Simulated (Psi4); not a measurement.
# What ωB97X-V and TPSSh cost for MgBrCl

MgBrCl (SMILES [Cl][Mg][Br]) has 3 atoms, and is taken here as neutral and with spin multiplicity 3, which need not be its ground state. A run at the TPSSh/cc-pVTZ level (111 basis functions) finished in 68 s in Psi4, on 1 thread of an Intel Xeon 6975P-C (Granite Rapids).

Neighbour distances: Mg–Br 2.32 Å, Mg–Cl 2.17 Å. Single points, computed with Psi4 1.11. Settings: cc-pVTZ (111 functions); unrestricted. Each one ran with 1 thread of an Intel Xeon 6975P-C (Granite Rapids).
- TPSSh: 68 s; energy −3234.41374 hartree, dipole 1.30 D
- ωB97X-V: 4.9 min; energy −3234.08494 hartree, dipole 6.18 D

No ratio is drawn from the two times, since the runs differ in settings.

The TPSSh run was launched with `psi4 -n 1 brclmg.inp brclmg.out`.

Each time is the wall time of a single run on a shared host, where other jobs can slow it. The results hold for the settings shown, and need not be converged.
